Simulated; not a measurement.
# What r²SCAN and CCSD(T) cost for CH3Cl2Sc

CH3Cl2Sc (SMILES [CH3][Sc]([Cl])[Cl]) has 7 atoms, and is taken here as neutral and with spin multiplicity 3, which need not be its ground state. A run at the CCSD(T)/def2-SVP level (96 basis functions) finished in 56 s, on 2 threads of an Intel Xeon Platinum 8259CL (Cascade Lake). Every run below took under five minutes.

Neighbour distances: Sc–Cl 2.31 to 2.32 Å, Sc–C 2.57 Å, C–H 1.09 to 1.10 Å. Single points, computed with an electronic-structure code. Settings: unrestricted. Each run used 2 threads of an Intel Xeon Platinum 8259CL (Cascade Lake).
- MP2 (def2-TZVPP, 221 functions; 16 frozen orbitals): 85 s; energy −1719.34645 hartree, correlation energy −0.79474 hartree
- CCSD(T) (def2-SVP, 96 functions; 16 frozen orbitals): 56 s; energy −1718.73703 hartree, correlation energy −0.64416 hartree

No cost ratio is given, since the runs differ in settings.

Another geometry was used too. Neighbour distances: Sc–Cl 2.28 Å, Sc–C 2.13 Å, C–H 1.10 to 1.11 Å. Single point, run with an electronic-structure code. Settings: def2-TZVPD (204 functions); unrestricted. PBE0 took 56 s on 2 threads of an Intel Xeon Platinum 8259CL (Cascade Lake). Result: energy −1720.55947 hartree.

Another geometry was used too. Neighbour distances: Sc–Cl 2.29 to 2.30 Å, Sc–C 2.33 Å, C–H 1.09 Å. Single point, run with an electronic-structure code. Settings: def2-SVP (96 functions); unrestricted; no search from other starts. r²SCAN-D4 took 7.8 s on 2 threads of an Intel Xeon Platinum 8259CL (Cascade Lake). Result: energy −1720.55538 hartree.

The CCSD(T)/def2-SVP run was launched with `dft run input.yaml --threads 2 --pin off --max-ram 5220MiB --events-out events.jsonl --progress --plain --runs-dir runs`.

Times are wall-clock times, each measured once on a shared host, where other jobs can slow it. The times of the program are those of a development build of December 2026. Unless noted, its times include a search for a lower state from other starts. The results hold for the settings shown, and need not be converged.
